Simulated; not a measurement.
# Timings for CHBFSi: PBE, CCSD(T) and more

CHBFSi has 5 atoms, and is taken here with a charge of −1 and with spin multiplicity 1. A run at the CCSD(T)/def2-TZVPPD level (179 basis functions) needed 32 s, on 2 threads of an Intel Xeon Platinum 8259CL (Cascade Lake). Every run below took under a minute.

Neighbour distances include: Si–C 1.78 Å, B–Si 1.98 Å, C–F 1.38 Å, B–C 1.44 Å. Single points, run with an electronic-structure code. Settings: def2-TZVPPD (179 functions). Each run used 2 threads of an Intel Xeon Platinum 8259CL (Cascade Lake).
- PBE-D4: 1.9 s; energy −452.61118 hartree
- r²SCAN-D4: 3.2 s; energy −452.82400 hartree
- B3LYP-D4: 2.9 s; energy −452.96217 hartree
- PBE0-D4: 2.5 s; energy −452.63536 hartree, HOMO–LUMO gap 4.31 eV
- ωB97M-V: 8.0 s; energy −452.86488 hartree
- CCSD(T) (8 frozen orbitals): 32 s; energy −452.17820 hartree, correlation energy −0.67490 hartree

At the same numerical settings on the same kind of machine, r²SCAN-D4 took about 1.7 times as long as PBE-D4, ωB97M-V about 4.2 times and CCSD(T) about 17 times.

The CCSD(T) run was launched with `dft run in.yaml --threads 2 --pin off --events-out ev --progress --plain --max-ram 4352MiB`.

Each time is the wall time of a single run on a shared host, where other jobs can slow it. The times of the program are those of a development build of December 2026. Unless noted, its times include a search for a lower state from other starts. Results belong to these settings; their convergence is not shown here.
